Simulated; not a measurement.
# How long does CCSD(T) take for C2H4InLi?

C2H4InLi has 8 atoms, and is taken here as neutral and with spin multiplicity 1. A run at the CCSD(T)/def2-TZVP level (150 basis functions) finished in 34 s, on 2 threads of an Arm Neoverse V1. Every run below took under a minute.

Neighbour distances include: In–C 2.50 Å, Li–In 2.56 Å, C–C 1.35 Å, Li–C 2.06 to 2.18 Å. Single points, run with an electronic-structure code. Settings: core potential. Each one ran with 2 threads of an Arm Neoverse V1.

| Method | Basis | Energy (hartree) | Correlation energy (hartree) | HOMO–LUMO gap (eV) | Dipole (D) | Wall time | Notes |
| --- | --- | --- | --- | --- | --- | --- | --- |
| PBE0 | def2-TZVPD (183 functions) | −276.13481 | – | 3.54 | 4.71 | 5.1 s | also forces |
| CCSD(T) | def2-TZVP (150 functions) | −275.40079 | −0.70063 | – | – | 34 s | 6 frozen orbitals |

No ratio is drawn from the two times, since the runs differ in settings.

The CCSD(T)/def2-TZVP run was launched with `dft run input.yaml --threads 2 --pin off --max-ram 4350MiB --events-out events.jsonl --progress --plain --runs-dir runs`.

Times are wall-clock times, each measured once on a shared host, where other jobs can slow it. The program was a development build of December 2026, and later builds may differ in speed. Unless noted, its times include a search for a lower state from other starts. The results hold for the settings shown, and need not be converged.
